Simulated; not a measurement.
# The cost of calculations on C5H5BN2

C5H5BN2 (SMILES Bc1ncc(C#C)[nH]1) has 13 atoms, and is taken here as neutral and with spin multiplicity 1. A run at the CCSD(T)/def2-SVP level (137 basis functions) finished in 17 s, on 2 threads of an Intel Xeon 6975P-C (Granite Rapids). Every run below took under a minute.

Neighbour distances include: C–N 1.34 to 1.38 Å, C–C 1.21 to 1.41 Å, B–C 1.52 Å, N–H 1.01 Å. Single points, computed with an electronic-structure code. Each one ran with 2 threads of an Intel Xeon 6975P-C (Granite Rapids).
- MP2 (def2-TZVPP, 318 functions; 8 frozen orbitals): 12 s; energy −327.13695 hartree, correlation energy −1.26741 hartree
- CCSD(T) (def2-SVP, 137 functions; 8 frozen orbitals): 17 s; energy −326.63274 hartree, correlation energy −1.12658 hartree

No ratio is drawn from the two times, since the runs differ in settings.

Another geometry was used too. Neighbour distances include: C–N 1.33 to 1.38 Å, C–C 1.20 to 1.40 Å, B–C 1.52 Å, N–H 1.01 Å. Single point, run with an electronic-structure code. Settings: def2-SVP (137 functions); no search from other starts. r²SCAN-D4 took 2.5 s on 2 threads of an Intel Xeon 6975P-C (Granite Rapids). Result: energy −327.37695 hartree, HOMO–LUMO gap 3.37 eV.

The CCSD(T)/def2-SVP run was launched with `dft run input.yaml --threads 2 --pin off --max-ram 5220MiB --events-out events.jsonl --progress --plain --runs-dir runs`.

Times are wall-clock times, each measured once on a host shared with other jobs, which makes it rough. The times of the program are those of a development build of December 2026. Unless noted, its times include a search for a lower state from other starts. Results belong to these settings; their convergence is not shown here.
